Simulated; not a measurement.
# The cost of calculations on C6H18OSi2

C6H18OSi2 (SMILES C[Si](C)(C)O[Si](C)(C)C) has 27 atoms, and is taken here as neutral and with spin multiplicity 3, which need not be its ground state. A run at the B2GP-PLYP/def2-TZVP level (399 basis functions) needed 98 s, on one NVIDIA H100 GPU and 4 threads of an AMD EPYC 7R13 (Zen 3).

Neighbour distances: Si–O 1.64 Å, Si–C 1.86 to 1.87 Å, C–H 1.09 Å. Single point, run with an electronic-structure code. Settings: def2-TZVP (399 functions); unrestricted. B2GP-PLYP (17 frozen orbitals) took 98 s on one NVIDIA H100 GPU and 4 threads of an AMD EPYC 7R13 (Zen 3). Result: energy −893.03215 hartree.

Another geometry was used too. Neighbour distances: Si–O 1.64 Å, Si–C 1.87 Å, C–H 1.09 Å. Single point with forces, computed with an electronic-structure code. Settings: def2-TZVP (399 functions); unrestricted. B3LYP-D4 took 3.1 min on 4 threads of an Intel Xeon Platinum 8259CL (Cascade Lake). Result: energy −893.84481 hartree, dipole 0.11 D.

The B2GP-PLYP run was launched with `dft run in.yaml --threads 4 --pin off --events-out ev --progress --plain --max-ram 66560MiB --backend cuda --devices 0, --max-vram 37GiB`.

Times are wall-clock times, each measured once on a host shared with other jobs, which makes it rough. Other jobs may have used the GPU too. The program was a development build of December 2026, and later builds may differ in speed. Unless noted, its times include a search for a lower state from other starts. The results hold for the settings shown, and need not be converged.
